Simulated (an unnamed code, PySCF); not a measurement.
# C3H10AlClO: results and run times by method

C3H10AlClO (SMILES C[O+](C)[AlH-]([CH3])[Cl]) has 16 atoms, and is taken here as neutral and with spin multiplicity 1.

Neighbour distances include: Al–Cl 2.06 Å, Al–O 1.97 Å, Al–C 2.00 Å, C–O 1.41 Å. Single points, computed with the unnamed code. Hardware for each run: 2 threads of an Arm Neoverse V2.

| Method | Basis | Energy (hartree) | HOMO–LUMO gap (eV) | Wall time | Notes |
| --- | --- | --- | --- | --- | --- |
| r²SCAN-D4 | def2-SVP (142 functions) | −897.73124 | 6.67 | 3.0 s | no search from other starts |
| HF | STO-3G (48 functions) | −885.62314 | – | 0.22 s |  |

No ratio is drawn from the two times, since the runs differ in settings.

Another geometry was used too. Neighbour distances include: Al–Cl 2.16 Å, Al–O 1.99 Å, Al–C 1.96 Å, C–O 1.42 to 1.43 Å. Single point, run with PySCF 2.14.0 (with in-house routines). Settings: ma-def2-SVP (166 functions); density fitting; M06-2X. Result: energy −897.79437 hartree, HOMO–LUMO gap 8.53 eV, dipole 5.23 D.

The r²SCAN-D4/def2-SVP run was launched with `dft run input.yaml --threads 2 --pin off --max-ram 6090MiB --events-out events.jsonl --progress --plain --runs-dir runs`.

Times are wall-clock times, each measured once on a host shared with other jobs, which makes it rough. The unnamed code was a development build of December 2026, and later builds may differ in speed. Unless noted, its times include a search for a lower state from other starts. The results hold for the settings shown, and need not be converged.
